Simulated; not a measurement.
# The cost of calculations on CH5FInNO

CH5FInNO has 10 atoms, and is taken here with a charge of +1 and with spin multiplicity 2. A run at the CCSD(T)/def2-TZVPP level (244 basis functions) needed 27 s, on one NVIDIA H100 GPU and 2 threads of an AMD EPYC 7R13 (Zen 3).

Neighbour distances include: In–F 1.96 Å, In–O 1.96 Å, In–N 2.00 Å, C–O 1.41 Å. Single points, run with an electronic-structure code. Settings: unrestricted; core potential.

| Method | Basis | Energy (hartree) | Correlation energy (hartree) | Wall time | Hardware | Notes |
| --- | --- | --- | --- | --- | --- | --- |
| PBE-D4 | def2-TZVPP (244 functions) | −460.60264 | – | 15 s | 2 threads, AMD EPYC 7R13 (Zen 3) |  |
| r²SCAN-D4 | def2-TZVPP (244 functions) | −460.82458 | – | 37 s | 2 threads, AMD EPYC 7R13 (Zen 3) |  |
| B3LYP-D4 | def2-TZVPP (244 functions) | −460.95435 | – | 12 s | 2 threads, AMD EPYC 7R13 (Zen 3) |  |
| PBE0-D4 | def2-TZVPP (244 functions) | −460.58667 | – | 14 s | 2 threads, AMD EPYC 7R13 (Zen 3) |  |
| ωB97M-V | def2-TZVPP (244 functions) | −460.71582 | – | 63 s | 2 threads, AMD EPYC 7R13 (Zen 3) |  |
| B2PLYP | def2-TZVPP (244 functions) | −460.46788 | – | 46 s | 2 threads, AMD EPYC 7R13 (Zen 3) | 8 frozen orbitals |
| MP2 | def2-QZVPP (460 functions) | −459.94707 | −1.35905 | 20 s | 1 × NVIDIA H100 + 2 threads, AMD EPYC 7R13 (Zen 3) | 8 frozen orbitals |
| CCSD(T) | def2-TZVPP (244 functions) | −459.74316 | −1.17047 | 27 s | 1 × NVIDIA H100 + 2 threads, AMD EPYC 7R13 (Zen 3) | 8 frozen orbitals |

No ratio to PBE-D4/def2-TZVPP is drawn for the higher levels, because of different hardware or settings or searches for a lower state.

The CCSD(T)/def2-TZVPP run was launched with `dft run in.yaml --threads 2 --pin off --events-out ev --progress --plain --max-ram 22528MiB --backend cuda --devices 0, --max-vram 18GiB`.

Each time is the wall time of a single run on a shared host, where other jobs can slow it. Other jobs may have used the GPU too. The program was a development build of December 2026, and later builds may differ in speed. Unless noted, its times include a search for a lower state from other starts. Results belong to these settings; their convergence is not shown here.
